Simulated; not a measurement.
# CH4KNO at 2 levels of theory: results, times and hardware

CH4KNO has 8 atoms, and is taken here as neutral and with spin multiplicity 1. A run at the r²SCAN-D4/def2-SVP level (86 basis functions) needed 2.4 s, on 2 threads of an Intel Xeon at 2.5 GHz (Skylake/Cascade Lake).

Neighbour distances include: K–N 2.86 Å, C–O 1.30 Å, C–N 1.27 Å, K–H 1.81 to 2.78 Å. Single points, computed with an electronic-structure code. Hardware for each run: 2 threads of an Intel Xeon at 2.5 GHz (Skylake/Cascade Lake).

| Method | Basis | Energy (hartree) | Wall time | Notes |
| --- | --- | --- | --- | --- |
| r²SCAN-D4 | def2-SVP (86 functions) | −770.02638 | 2.4 s | no search from other starts |
| HF | STO-3G (32 functions) | −760.25909 | 0.42 s |  |

No ratio is drawn from the two times, since the runs differ in settings.

The r²SCAN-D4/def2-SVP run was launched with `dft run input.yaml --threads 2 --pin off --max-ram 4350MiB --events-out events.jsonl --progress --plain --runs-dir runs`.

Each time is the wall time of a single run on a host shared with other jobs, which makes it rough. The program was a development build of December 2026, and later builds may differ in speed. Unless noted, its times include a search for a lower state from other starts. Results belong to these settings; their convergence is not shown here.
